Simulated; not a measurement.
# In5P4Cl3: results and run times by method

In5P4Cl3 has 12 atoms, and is taken here as neutral and with spin multiplicity 3, which need not be its ground state. A run at the PBE0-D4/def2-TZVP level (509 basis functions) took 7.5 s, on one NVIDIA H100 GPU and 2 threads of an AMD EPYC 7R13 (Zen 3). Every run below took under ten seconds.

Neighbour distances: In–In 3.25 to 3.46 Å, In–Cl 2.37 to 2.39 Å, In–P 2.37 to 2.65 Å. Single points, run with an electronic-structure code. Settings: def2-TZVP (509 functions); unrestricted; no search from other starts; density fitting; core potential. Each run used one NVIDIA H100 GPU and 2 threads of an AMD EPYC 7R13 (Zen 3).

| Method | Energy (hartree) | Wall time | Notes |
| --- | --- | --- | --- |
| PBE-D4 | −3695.95924 | 6.5 s | started from an earlier run |
| PBE0-D4 | −3696.14653 | 7.5 s |  |

No ratio is drawn from the two times, since the runs differ in settings.

The PBE0-D4 run was launched with `dft run in.yaml --threads 2 --pin off --events-out ev --progress --plain --max-ram 22528MiB --backend cuda --devices 0, --max-vram 18GiB`.

Times are wall-clock times, each measured once on a host shared with other jobs, which makes it rough. Other jobs may have used the GPU too. The program was a development build of December 2026, and later builds may differ in speed. Results belong to these settings; their convergence is not shown here.
